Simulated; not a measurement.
# C7H14O at 8 levels of theory: results, times and hardware

C7H14O (SMILES CCC(=O)C(C)(C)C) has 22 atoms, and is taken here as neutral and with spin multiplicity 1. A run at the CCSD(T)/cc-pVDZ level (174 basis functions) needed 98 s, on 4 threads of an Intel Xeon at 2.7 GHz. Every run below took under five minutes.

Neighbour distances: C–O 1.21 Å, C–C 1.52 to 1.54 Å, C–H 1.09 to 1.10 Å. Single points, computed with an electronic-structure code. Each one ran with 4 threads of an Intel Xeon at 2.7 GHz.

| Method | Basis | Energy (hartree) | Dipole (D) | Wall time | Notes |
| --- | --- | --- | --- | --- | --- |
| PBE-D4 | def2-TZVPP | −350.08971 | 2.56 | 11 s | also forces |
| r²SCAN-D4 | def2-TZVPP | −350.33768 | 2.66 | 14 s | also forces |
| B3LYP-D4 | def2-TZVPP | −350.58309 | 2.70 | 22 s | also forces |
| PBE0-D4 | def2-TZVPP | −350.13520 | 2.69 | 22 s | also forces |
| ωB97M-V | def2-TZVPP | −350.36874 | 2.69 | 40 s | also forces |
| B2PLYP | def2-TZVPP | −350.22797 | – | 34 s |  |
| MP2 | cc-pVTZ (428 functions) | −349.66898 | – | 22 s |  |
| CCSD(T) | cc-pVDZ (174 functions) | −349.43525 | – | 98 s |  |

At the same numerical settings on the same kind of machine, r²SCAN-D4/def2-TZVPP took about 1.3 times as long as PBE-D4/def2-TZVPP, and ωB97M-V/def2-TZVPP about 3.6 times. No ratio to PBE-D4/def2-TZVPP is drawn for B2PLYP/def2-TZVPP, MP2/cc-pVTZ or CCSD(T)/cc-pVDZ, since the runs differ in settings.

The CCSD(T)/cc-pVDZ run was launched with `dft run input.yaml --threads 4 --pin off --max-ram 11264MiB --backend cpu --events-out ev --progress --plain --runs-dir out`.

Each time is the wall time of a single run on a host shared with other jobs, which makes it rough. The program was a development build of December 2026, and later builds may differ in speed. Unless noted, its times include a search for a lower state from other starts. Results belong to these settings; their convergence is not shown here.
